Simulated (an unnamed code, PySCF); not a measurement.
# Timings for C4H3O2: PBE, PBE0 and more

C4H3O2 (SMILES O=C([O-])C1C=C1) has 9 atoms, and is taken here with a charge of −1 and with spin multiplicity 1. An NMR calculation at the PBE0/cc-pVTZ level (222 basis functions) needed 14 s in PySCF, on 1 thread of an Intel Xeon 6975P-C (Granite Rapids).

Neighbour distances: C–O 1.24 Å, C–C 1.30 to 1.55 Å, C–H 1.06 to 1.10 Å. NMR calculations with field gradients, run with PySCF 2.14.0 (with in-house routines). Settings: density fitting. Each one ran with 1 thread of an Intel Xeon 6975P-C (Granite Rapids).

| Method | Basis | Mean C shielding (ppm) | Mean H shielding (ppm) | HOMO–LUMO gap (eV) | Wall time | Notes |
| --- | --- | --- | --- | --- | --- | --- |
| BP86 | def2-SVP (99 functions) | 88.7 | 26.65 | 2.21 | 7.0 s | also a triplet excitation |
| PBE | pcSseg-1 (117 functions) | 72.1 | 26.15 | 3.34 | 5.5 s | continuum solvent, chloroform; also a triplet excitation |
| PBE0 | cc-pVTZ (222 functions) | 79.1 | 26.28 | 5.13 | 14 s |  |

No ratio to PBE/pcSseg-1 is drawn for PBE0/cc-pVTZ, since the runs differ in settings.

Another geometry was used too. Neighbour distances: C–O 1.24 Å, C–C 1.30 to 1.57 Å, C–H 1.07 to 1.10 Å. Single point, computed with the unnamed code. Settings: def2-SVPD (150 functions); no search from other starts. r²SCAN-D4 result: energy −304.26140 hartree.

The r²SCAN-D4/def2-SVPD run was launched with `dft run input.yaml --threads 4 --pin off --max-ram 7830MiB --events-out events.jsonl --progress --plain --runs-dir runs`.

Times are wall-clock times, each measured once on a shared host, where other jobs can slow it. The unnamed code was a development build of December 2026. Results belong to these settings; their convergence is not shown here.
